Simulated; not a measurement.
# C3H9DyN6: results and run times by method

C3H9DyN6 has 19 atoms, and is taken here as neutral and with spin multiplicity 6, which need not be its ground state. A run at the MP2/def2-SVP level (249 basis functions) finished in 91 s, on 4 threads of an Intel Xeon at 2.8 GHz, building on an earlier run.

Neighbour distances include: Dy–N 2.37 Å, Dy–C 2.76 to 2.77 Å, C–N 1.33 Å, N–H 1.02 Å. Single points, run with an electronic-structure code. Settings: unrestricted; no search from other starts; core potential; started from an earlier run. Hardware for each run: 4 threads of an Intel Xeon at 2.8 GHz.
- LDA (def2-TZVP, 426 functions): 47 s; energy −1328.72122 hartree
- PBE-D4 (def2-TZVP, 426 functions; also forces): 2.5 min; energy −1332.65680 hartree, dipole 0.19 D
- r²SCAN-D4 (def2-TZVP, 426 functions): 2.7 min; energy −1332.60054 hartree
- B3LYP-D4 (def2-TZVP, 426 functions): 3.9 min; energy −1333.15424 hartree
- PBE0-D4 (def2-TZVP, 426 functions; also forces): 9.2 min; energy −1332.48728 hartree, dipole 0.36 D
- MP2 (def2-SVP, 249 functions; 13 frozen orbitals): 91 s; energy −1329.55736 hartree, correlation energy −2.31347 hartree

No ratio to PBE-D4/def2-TZVP is drawn for the higher levels, because of different settings or a start from an earlier run.

The MP2/def2-SVP run was launched with `dft run in.yaml --threads 4 --pin off --events-out ev --progress --plain --max-ram 6963MiB`.

Times are wall-clock times, each measured once on a shared host, where other jobs can slow it. The times of the program are those of a development build of December 2026. Results belong to these settings; their convergence is not shown here.
